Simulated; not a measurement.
# The cost of calculations on CH6AlBO

CH6AlBO (SMILES OB[CH2][AlH2]) has 10 atoms, and is taken here as neutral and with spin multiplicity 1. A run at the CCSD(T)/def2-TZVPP level (219 basis functions) finished in 98 s, on 2 threads of an Arm Neoverse V1.

Neighbour distances include: Al–C 1.96 Å, B–O 1.37 Å, B–C 1.54 Å, Al–H 1.59 Å. Single points, run with an electronic-structure code. Each one ran with 2 threads of an Arm Neoverse V1.

| Method | Basis | Energy (hartree) | Correlation energy (hartree) | HOMO–LUMO gap (eV) | Dipole (D) | Wall time | Notes |
| --- | --- | --- | --- | --- | --- | --- | --- |
| BLYP-D4 | def2-TZVPP (219 functions) | −384.28775 | – | 4.41 | – | 2.9 s |  |
| revPBE-D4 | def2-TZVPP (219 functions) | −384.24238 | – | 4.50 | – | 2.9 s |  |
| B97M-V | def2-TZVPP (219 functions) | −384.26352 | – | 4.91 | – | 13 s |  |
| r²SCAN-D4 | def2-TZVPP (219 functions) | −384.21690 | – | 5.02 | 0.96 | 7.0 s | also forces |
| HSE06-D4 | def2-TZVPP (219 functions) | −384.02999 | – | 5.69 | – | 3.8 s |  |
| PBE0-D4 | def2-TZVPP (219 functions) | −384.04453 | – | 6.46 | – | 3.6 s |  |
| r²SCANh-D4 | def2-TZVPP (219 functions) | −384.20909 | – | 5.74 | – | 6.5 s |  |
| B2PLYP | def2-TZVPP (219 functions) | −384.09356 | – | – | – | 7.0 s | 8 frozen orbitals |
| MP2 | def2-QZVPP (421 functions) | −383.59616 | −0.64259 | – | – | 27 s | 8 frozen orbitals |
| RPA@PBE | def2-TZVPP (219 functions) | −383.92055 | −1.02560 | – | – | 7.0 s | 8 frozen orbitals |
| CCSD(T) | def2-TZVPP (219 functions) | −383.60060 | −0.66102 | – | – | 98 s | 8 frozen orbitals |

On like hardware and at like settings, B2PLYP/def2-TZVPP took about 2.4 times as long as BLYP-D4/def2-TZVPP, RPA@PBE/def2-TZVPP about 2.4 times and CCSD(T)/def2-TZVPP about 34 times. No ratio to BLYP-D4/def2-TZVPP is drawn for r²SCAN-D4/def2-TZVPP or MP2/def2-QZVPP, since the runs differ in settings.

The CCSD(T)/def2-TZVPP run was launched with `dft run in.yaml --threads 2 --pin off --events-out ev --progress --plain --max-ram 4352MiB`.

Each time is the wall time of a single run on a shared host, where other jobs can slow it. The times of the program are those of a development build of December 2026. Unless noted, its times include a search for a lower state from other starts. The results hold for the settings shown, and need not be converged.
